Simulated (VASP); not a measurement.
# The cost of calculations on AgI

The system is AgI in a periodic box. A run at the SCAN level (2 atoms, 1×1×1 k mesh) finished in 4.3 min in VASP, with 1 MPI rank on an AMD EPYC 9R45 (Zen 5).

Cell: 2 atoms, edges of 9.000, 9.000 and 12.000 Å, angles of 90°. Single point with forces, run with VASP 6.6.1. Settings: plane waves to 500 eV with PAW (Ag, I); a 1×1×1 k mesh; no spin polarisation. SCAN took 4.3 min with 1 MPI rank on an AMD EPYC 9R45 (Zen 5). Result: gap 2.35 eV, largest force 0.199 eV/Å.

The time of SCAN includes a first step with PBE, which took 30 s.

Cell: 2 atoms, edges of 9.000, 9.000 and 12.000 Å, angles of 90°. Its atoms' positions may differ from those above. Single point with forces, run with VASP 6.6.1. Settings: plane waves to 560 eV with PAW (Ag, I); a 1×1×1 k mesh; no spin polarisation. RPBE took 88 s with 1 MPI rank on an Intel Xeon Platinum 8259CL (Cascade Lake). Result: gap 1.83 eV, largest force 0.257 eV/Å.

Each step of the SCAN run was launched with `mpirun -np 1 vasp_gam > vasp.out`.

Times are wall-clock times, each measured once on a host shared with other jobs, which makes it rough. Gaps lie between the cell's highest filled and lowest empty level on the k mesh. Results belong to these settings; their convergence is not shown here.
